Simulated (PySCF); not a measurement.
# The cost of calculations on C6H12F2O2

C6H12F2O2 (SMILES CC(C)OC(C)OC(F)F) has 22 atoms, and is taken here as neutral and with spin multiplicity 1. A run at the B3LYP/def2-SVP level (200 basis functions) finished in 11 s in PySCF, on 1 thread of an AMD EPYC 9R45 (Zen 5). Every run below took under a minute.

Neighbour distances: C–F 1.36 to 1.37 Å, C–O 1.32 to 1.47 Å, C–C 1.52 to 1.53 Å, C–H 1.09 to 1.10 Å. NMR calculation with field gradients and fields on a grid, run with PySCF 2.14.0 (with in-house routines). Settings: 6-31G* (164 functions); density fitting. ωB97X-D took 33 s on 1 thread of an AMD EPYC 9R45 (Zen 5). Result: mean C shielding 140.1 ppm, mean H shielding 30.15 ppm, HOMO–LUMO gap 14.32 eV.

The geometry is the same as above. Single point, computed with PySCF 2.14.0 (with in-house routines). Settings: def2-SVP (200 functions); density fitting. B3LYP took 11 s on 1 thread of an AMD EPYC 9R45 (Zen 5). Result: energy −585.56586 hartree, HOMO–LUMO gap 9.21 eV, dipole 0.77 D.

Each time is the wall time of a single run on a shared host, where other jobs can slow it. The results hold for the settings shown, and need not be converged.
